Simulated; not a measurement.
# Timings for KBrF4: PBEsol and r²SCAN

The system is a crystal of composition KBrF4. A relaxation of cell and atoms at the r²SCAN+rVV10 level (6 atoms, 6×6×6 k mesh) took 96 s, on 2 threads of an Intel Xeon at 2.7 GHz.

Starting cell: 6 atoms, space group R-3m, edges of 6.269 Å, angles of 40.6°, 15.72 Å³ per atom. Relaxation of cell and atoms, computed with an electronic-structure code. Settings: plane waves to 500 eV with PAW; a 6×6×6 k mesh; no spin polarisation. r²SCAN+rVV10 took 96 s on 2 threads of an Intel Xeon at 2.7 GHz. Result: relaxed volume 14.90 Å³/atom, no gap.

Starting cell: 6 atoms, space group P1, edges of 6.419, 6.406 and 6.371 Å, angles of 40.4°, 39.8° and 39.3°, 16.13 Å³ per atom. Relaxation of cell and atoms, computed with an electronic-structure code. Further output: fields on a grid. Settings: plane waves to 420 eV with PAW; a 6×6×6 k mesh; no spin polarisation. PBEsol took 10 min on 2 threads of an Intel Xeon at 2.7 GHz. Result: relaxed volume 18.87 Å³/atom, gap 2.92 eV.

The r²SCAN+rVV10 run was launched with `dft run input.yaml --threads 2 --pin off --max-ram 2211MiB --backend cpu --events-out ev --progress --plain --runs-dir out`.

Times are wall-clock times, each measured once on a host shared with other jobs, which makes it rough. The program was a development build of December 2026, and later builds may differ in speed. Gaps are read on the k mesh, which can miss the band edges. The results hold for the settings shown, and need not be converged.
